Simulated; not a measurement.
# TaH2ClF4: results and run times by method

TaH2ClF4 has 8 atoms, and is taken here as neutral and with spin multiplicity 1. A geometry optimisation at the PBE0-D4/def2-SVP level (116 basis functions) took 48 s, on 2 threads of an Arm Neoverse V1. Every run below took under a minute.

Neighbour distances at the start: Ta–F 1.85 to 1.87 Å, Ta–H 1.79 Å, Cl–H 1.33 Å. No bond of normal length joins TaHF4 and HCl, which come within 1.86 Å. Geometry optimisation, run with an electronic-structure code. Settings: def2-SVP (116 functions); core potential. PBE0-D4 took 48 s on 2 threads of an Arm Neoverse V1. Result: energy −917.05443 hartree, dipole 2.35 D.

Neighbour distances at the start: Ta–F 1.87 to 1.89 Å, Ta–H 1.79 Å, Cl–H 1.34 Å. No bond of normal length joins TaHF4 and HCl, which come within 1.86 Å. Geometry optimisation, computed with an electronic-structure code. Settings: def2-SVP (116 functions); core potential. PBE took 19 s on 4 threads of an Arm Neoverse V2. Result: energy −917.07511 hartree, dipole 1.99 D.

The PBE0-D4 run was launched with `dft run input.yaml --threads 2 --pin off --max-ram 3072MiB --backend cpu --events-out ev --progress --plain --runs-dir out`.

Each time is the wall time of a single run on a shared host, where other jobs can slow it. The program was a development build of December 2026, and later builds may differ in speed. Unless noted, its times include a search for a lower state from other starts. The results hold for the settings shown, and need not be converged.
